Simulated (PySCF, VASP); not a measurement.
# Timings for SiHF3: G₀W₀@PBE0 and more

The system is SiHF3 in a periodic box. A run at the G₀W₀@PBE0 level (5 atoms, 1×1×1 k mesh) took 36 s in PySCF, on 2 threads of an Intel Xeon at 2.7 GHz, building on an earlier run.

Cell: 5 atoms, edges of 12.000 Å, angles of 90°. Single points, computed with PySCF 2.14.0. Settings: Gaussian basis pob-tzvp-rev2 (all-electron); a 1×1×1 k mesh; no spin polarisation; integrals read from an earlier run. Each one ran with 2 threads of an Intel Xeon at 2.7 GHz.

| Method | Gap (eV) | Correlation energy (eV/atom) | Wall time | Notes |
| --- | --- | --- | --- | --- |
| RPA@PBE | – | −5.538 | 32 s | 8 frozen bands; time includes a second solve with a finite-size correction |
| G₀W₀@PBE0 | 18.84 | – | 36 s | 8 frozen bands |

No ratio is drawn from the two times, because of a start from an earlier run. The 18.84 eV of G₀W₀@PBE0 is a quasiparticle gap; its starting point has 13.26 eV.

Cell: 5 atoms, edges of 12.000 Å, angles of 90°. Its atoms' positions may differ from those above. Single point with forces, run with VASP 6.6.1. Settings: plane waves to 720 eV with PAW (F, H, Si); a 1×1×1 k mesh; no spin polarisation. PBE result: gap 9.03 eV, largest force 0.838 eV/Å.

The forces show that the atoms are well away from equilibrium.

The G₀W₀@PBE0 run was launched with `OMP_NUM_THREADS=2 python -u run.py > log`.

Times are wall-clock times, each measured once on a shared host, where other jobs can slow it. Gaps lie between the cell's highest filled and lowest empty level on the k mesh. Results belong to these settings; their convergence is not shown here.
